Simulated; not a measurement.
# Timings for SnN2H6: r²SCAN and PBE0

SnN2H6 (SMILES [NH2][SnH2][NH2]) has 9 atoms, and is taken here as neutral and with spin multiplicity 3, which need not be its ground state. A run at the PBE0/def2-TZVPD level (184 basis functions) finished in 20 s, on 2 threads of an Arm Neoverse V2. Every run below took under a minute.

Neighbour distances: Sn–N 2.04 to 2.05 Å, Sn–H 1.71 to 1.72 Å, N–H 1.02 Å. Single point, computed with an electronic-structure code. Settings: def2-TZVPD (184 functions); unrestricted; core potential. PBE0 took 20 s on 2 threads of an Arm Neoverse V2. Result: energy −327.14384 hartree.

Another geometry was used too. Neighbour distances: Sn–N 2.01 Å, Sn–H 1.65 Å, N–H 1.01 Å. Single point, computed with an electronic-structure code. Settings: def2-SVP (84 functions); unrestricted; no search from other starts; core potential. r²SCAN-D4 took 2.7 s on 2 threads of an Arm Neoverse V2. Result: energy −327.13616 hartree.

The PBE0/def2-TZVPD run was launched with `dft run input.yaml --threads 2 --pin off --max-ram 5220MiB --events-out events.jsonl --progress --plain --runs-dir runs`.

Times are wall-clock times, each measured once on a shared host, where other jobs can slow it. The program was a development build of December 2026, and later builds may differ in speed. Unless noted, its times include a search for a lower state from other starts. Results belong to these settings; their convergence is not shown here.
